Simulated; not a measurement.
# Pb3SnO8 at 2 levels of theory: results, times and hardware

The system is a crystal of composition Pb3SnO8. A relaxation of cell and atoms at the r²SCAN level (12 atoms, 8×8×8 k mesh) needed 11 min, on 2 threads of an Arm Neoverse V1.

Starting cell: 12 atoms, space group Immm, edges of 5.962 Å, angles of 108.4°, 108.4° and 111.6°, 13.58 Å³ per atom. Relaxation of cell and atoms, run with an electronic-structure code. Settings: plane waves to 500 eV with PAW; an 8×8×8 k mesh; no spin polarisation. r²SCAN took 11 min on 2 threads of an Arm Neoverse V1. Result: relaxed volume 13.55 Å³/atom, no gap.

Starting cell: 12 atoms, space group Immm, edges of 6.056 Å, angles of 108.3°, 108.3° and 111.9°, 14.23 Å³ per atom. Relaxation of cell and atoms, computed with an electronic-structure code. Further output: fields on a grid. Settings: plane waves to 420 eV with PAW; an 8×8×8 k mesh; no spin polarisation. PBE took 5.4 min on 2 threads of an Arm Neoverse V2. Result: relaxed volume 14.22 Å³/atom, gap 0.04 eV.

The r²SCAN run was launched with `dft run input.yaml --threads 2 --pin off --max-ram 5120MiB --backend cpu --events-out ev --progress --plain --runs-dir out`.

Each time is the wall time of a single run on a host shared with other jobs, which makes it rough. The program was a development build of December 2026, and later builds may differ in speed. Gaps are read on the k mesh, which can miss the band edges. Results belong to these settings; their convergence is not shown here.
